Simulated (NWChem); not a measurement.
# How long does ωB97X take for C2H4BrClF2?

C2H4BrClF2 has 10 atoms, and is taken here as neutral and with spin multiplicity 1. A run at the ωB97X-D3/STO-3G level (51 basis functions) finished in 11 s in NWChem, on 1 thread of an Intel Xeon Platinum 8488C (Sapphire Rapids).

Neighbour distances: C–Br 1.93 Å, C–Cl 1.76 Å, C–F 1.33 Å, C–H 1.09 Å. No bond of normal length joins CHClF2 and CH3Br, which come within 3.66 Å. Single point, run with NWChem 7.3.0. Settings: STO-3G (51 functions). ωB97X-D3 took 11 s on 1 thread of an Intel Xeon Platinum 8488C (Sapphire Rapids). Result: energy −3275.71085 hartree, dipole 3.28 D.

Another geometry was used too. Neighbour distances: C–Br 1.93 Å, C–Cl 1.76 Å, C–F 1.33 Å, C–H 1.09 Å. No bond of normal length joins CHClF2 and CH3Br, which come within 2.99 Å. Single point, computed with NWChem 7.3.0. Settings: pcseg-1 (121 functions). revPBE took 37 s on 1 thread of an Intel Xeon Platinum 8488C (Sapphire Rapids). Result: energy −3311.88704 hartree, dipole 2.96 D.

The ωB97X-D3/STO-3G run was launched with `nwchem c2h4brclf2.nw > c2h4brclf2.out`.

Each time is the wall time of a single run on a host shared with other jobs, which makes it rough. Results belong to these settings; their convergence is not shown here.
